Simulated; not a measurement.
C4H6ClF at 8 levels of theory: results, times and hardware

C4H6ClF (SMILES FC1(Cl)CCC1) has 12 atoms, and is taken here as neutral and with spin multiplicity 1. A run at the CCSD(T)/def2-TZVPP level (281 basis functions) finished in 4.2 min, on 4 threads of an Arm Neoverse V2. Every run below took under five minutes.

Neighbour distances: C–Cl 1.77 Å, C–F 1.37 Å, C–C 1.53 to 1.55 Å, C–H 1.09 Å. Single points, run with an electronic-structure code. Each run used 4 threads of an Arm Neoverse V2.

Method     Basis                       Energy (hartree)  Correlation energy (hartree)  HOMO–LUMO gap (eV)  Dipole (D)  Wall time  Notes
PBE-D4     def2-TZVPP (281 functions)  −715.68994        –                             6.60                2.40        2.6 s      also forces
r²SCAN-D4  def2-TZVPP (281 functions)  −716.00878        –                             7.25                2.53        4.8 s      also forces
B3LYP-D4   def2-TZVPP (281 functions)  −716.20471        –                             8.55                2.49        4.7 s      also forces
PBE0-D4    def2-TZVPP (281 functions)  −715.74790        –                             9.08                –           3.0 s
ωB97X-V    def2-TZVPP (281 functions)  −716.03313        –                             13.68               –           8.0 s
B2PLYP     def2-TZVPP (281 functions)  −715.84183        –                             –                   –           6.0 s      10 frozen orbitals
MP2        def2-QZVPP (535 functions)  −715.20696        −1.19482                      –                   –           25 s       10 frozen orbitals
CCSD(T)    def2-TZVPP (281 functions)  −715.19026        −1.20189                      –                   –           4.2 min    10 frozen orbitals

With matching settings and hardware, r²SCAN-D4/def2-TZVPP took about 1.9 times as long as PBE-D4/def2-TZVPP, and B3LYP-D4/def2-TZVPP about 1.8 times. No ratio to PBE-D4/def2-TZVPP is drawn for the other higher levels, since the runs differ in settings.

The CCSD(T)/def2-TZVPP run was launched with:
    dft run in.yaml --threads 4 --pin off --events-out ev --progress --plain --max-ram 10444MiB

Each time is the wall time of a single run on a shared host, where other jobs can slow it. The program was a development build of December 2026, and later builds may differ in speed. Unless noted, its times include a search for a lower state from other starts. The results hold for the settings shown, and need not be converged.
